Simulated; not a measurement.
Timings for Ga16AlO24: PBE, HSE06 and more

The system is a supercell of composition Ga16AlO24 with a charge of +2 per cell. A run at the HSE06 level (41 atoms, 1×1×1 shifted k mesh) needed 2.4 min, on 8 threads of an Intel Xeon Platinum 8488C (Sapphire Rapids), building on an earlier run.

Cell: 41 atoms, edges of 5.399, 10.798 and 10.798 Å, angles of 55.9°, 9.82 Å³ per atom. Single points with forces, run with an electronic-structure code. Settings: a 1×1×1 shifted k mesh; spin-polarised; total moment held. Hardware for each run: 8 threads of an Intel Xeon Platinum 8488C (Sapphire Rapids).

Method  Basis                         Gap (eV)  Largest force (eV/Å)  Net moment (μB)  Wall time  Notes
PBE     PAW (an earlier set), 550 eV  0.07      0.006                 1.00             12 s
r²SCAN  PAW (an earlier set), 500 eV  0.11      0.167                 1.00             17 s
HSE06   PAW (an earlier set), 420 eV  0.52      0.218                 1.00             2.4 min    started from an earlier run; also populations, field gradients and analysis of states

No ratio to PBE is drawn for r²SCAN or HSE06, since the runs differ in settings. At one k point in this cell, the results of HSE06 may be off.

The HSE06 run was launched with:
    dft run input.yaml --threads 8 --pin off --max-ram 18841MiB --backend cpu --events-out ev --progress --plain --runs-dir out

Each time is the wall time of a single run on a shared host, where other jobs can slow it. The program was a development build of December 2026, and later builds may differ in speed. With spin, its times can include a search for a lower state. Gaps lie between the cell's highest filled and lowest empty level on the k mesh. The 1×1×1 mesh is coarse, and a denser one would cost more. Results belong to these settings; their convergence is not shown here.
